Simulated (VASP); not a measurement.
What PBE and r²SCAN cost for KMnAg3C6N6

The system is a crystal of composition KMnAg3C6N6. A run at the r²SCAN level (17 atoms, 5×5×4 k mesh) finished in 75 min in VASP, with 1 MPI rank on an AMD EPYC (Zen 5).

Cell: 17 atoms, space group P312, edges of 6.821, 6.821 and 8.235 Å, angles of 90°, 90° and 120°, 19.52 Å³ per atom. Single points with forces, stress, populations and field gradients, computed with VASP 6.6.1. Settings: a 5×5×4 k mesh; spin-polarised.

Method  Basis                                Gap (eV)  Pressure (GPa)  Largest force (eV/Å)  Net moment (μB)  Wall time  Hardware                                           Notes
PBE+U   PAW (Ag, C, K_sv, Mn_pv, N), 520 eV  0.73      −2.1            1.583                 1.00             8.0 min    4 MPI ranks, Intel Xeon Platinum 8375C (Ice Lake)  U = 2 eV on Ag
r²SCAN  PAW (Ag, C, K_sv, Mn_pv, N), 580 eV  1.62      −3.5            0.718                 1.00             75 min     1 MPI rank, AMD EPYC (Zen 5)

No cost ratio is given, since the runs differ in hardware and settings. The forces show that the atoms are well away from equilibrium. The time of r²SCAN includes a first step with PBE, which took 19 min.

Each step of the r²SCAN run was launched with:
    mpirun -np 1 vasp_std > vasp.out

Times are wall-clock times, each measured once on a host shared with other jobs, which makes it rough. Gaps are read on the k mesh, which can miss the band edges. The results hold for the settings shown, and need not be converged.
